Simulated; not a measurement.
# What PBEsol and HSE06 cost for K8Ta7O24

The system is a supercell of composition K8Ta7O24 with a charge of −5 per cell. A run at the HSE06 level (39 atoms, 1×1×1 shifted k mesh) finished in 7.3 s, on one NVIDIA GB200 GPU and 8 threads of an Arm Neoverse V2. Every run below took under ten seconds.

Cell: 39 atoms, edges of 7.971 Å, angles of 90°, 12.99 Å³ per atom. Single point with forces, populations and analysis of states, computed with an electronic-structure code. Settings: plane waves to 420 eV with PAW; a 1×1×1 shifted k mesh; no spin polarisation; symmetry off. HSE06 took 7.3 s on one NVIDIA GB200 GPU and 8 threads of an Arm Neoverse V2. Result: gap 3.10 eV, largest force 0.606 eV/Å.

The forces show that the atoms are well away from equilibrium.

Starting cell: 39 atoms, edges of 7.971 Å, angles of 90°, 12.99 Å³ per atom. Its atoms' positions may differ from those above. Relaxation of the atoms, computed with an electronic-structure code. Further output: populations. Settings: plane waves to 420 eV with PAW; a 1×1×1 shifted k mesh; no spin polarisation; symmetry off. PBEsol took 3.6 s on one NVIDIA GB200 GPU and 8 threads of an Arm Neoverse V2. Result: gap 1.54 eV.

The HSE06 run was launched with `dft run in.yaml --threads 8 --pin off --max-ram 118750MiB --runs-dir r --events-out ev --progress --plain --backend cuda --devices 0, --max-vram 170GiB`.

Each time is the wall time of a single run on a shared host, where other jobs can slow it. Other jobs may have used the GPU too. The program was a development build of December 2026, and later builds may differ in speed. Gaps lie between the cell's highest filled and lowest empty level on the k mesh. The 1×1×1 mesh is coarse, and a denser one would cost more. The results hold for the settings shown, and need not be converged.
